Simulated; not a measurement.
# Timings for C4H5N3O2: r²SCAN and PBE0

C4H5N3O2 (SMILES CC(=O)Oc1ncn[nH]1) has 14 atoms, and is taken here as neutral and with spin multiplicity 3, which need not be its ground state. A run at the PBE0/def2-SVPD level (226 basis functions) took 15 s, on 4 threads of an Arm Neoverse V1. Every run below took under a minute.

Neighbour distances include: C–O 1.20 to 1.37 Å, N–N 1.35 Å, C–N 1.31 to 1.36 Å, C–C 1.50 Å. Single point, run with an electronic-structure code. Settings: def2-SVPD (226 functions); unrestricted. PBE0 took 15 s on 4 threads of an Arm Neoverse V1. Result: energy −469.13450 hartree.

Another geometry was used too. Neighbour distances include: C–O 1.20 to 1.35 Å, N–N 1.34 Å, C–N 1.31 to 1.35 Å, C–C 1.50 Å. Single point, computed with an electronic-structure code. Settings: def2-SVP (151 functions); unrestricted; no search from other starts. r²SCAN-D4 took 4.8 s on 4 threads of an Arm Neoverse V1. Result: energy −469.37396 hartree.

The PBE0/def2-SVPD run was launched with `dft run input.yaml --threads 4 --pin off --max-ram 7830MiB --events-out events.jsonl --progress --plain --runs-dir runs`.

Times are wall-clock times, each measured once on a shared host, where other jobs can slow it. The times of the program are those of a development build of December 2026. Unless noted, its times include a search for a lower state from other starts. Results belong to these settings; their convergence is not shown here.
